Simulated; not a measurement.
# Timings for C2H5BLi: HF and r²SCAN

C2H5BLi has 9 atoms, and is taken here with a charge of −1 and with spin multiplicity 1. A run at the r²SCAN-D4/def2-SVPD level (112 basis functions) finished in 0.97 s, on 2 threads of an Intel Xeon 6975P-C (Granite Rapids).

Neighbour distances include: C–C 1.31 Å, B–C 1.42 Å, Li–C 2.07 to 2.48 Å, C–H 1.10 to 1.11 Å. Single points, computed with an electronic-structure code. Each run used 2 threads of an Intel Xeon 6975P-C (Granite Rapids).
- r²SCAN-D4 (def2-SVPD, 112 functions; no search from other starts): 0.97 s; energy −111.40252 hartree
- HF (STO-3G, 25 functions): 0.08 s; energy −109.27141 hartree

No cost ratio is given, since the runs differ in settings.

The r²SCAN-D4/def2-SVPD run was launched with `dft run input.yaml --threads 2 --pin off --max-ram 4350MiB --events-out events.jsonl --progress --plain --runs-dir runs`.

Times are wall-clock times, each measured once on a shared host, where other jobs can slow it. The program was a development build of December 2026, and later builds may differ in speed. Unless noted, its times include a search for a lower state from other starts. The results hold for the settings shown, and need not be converged.
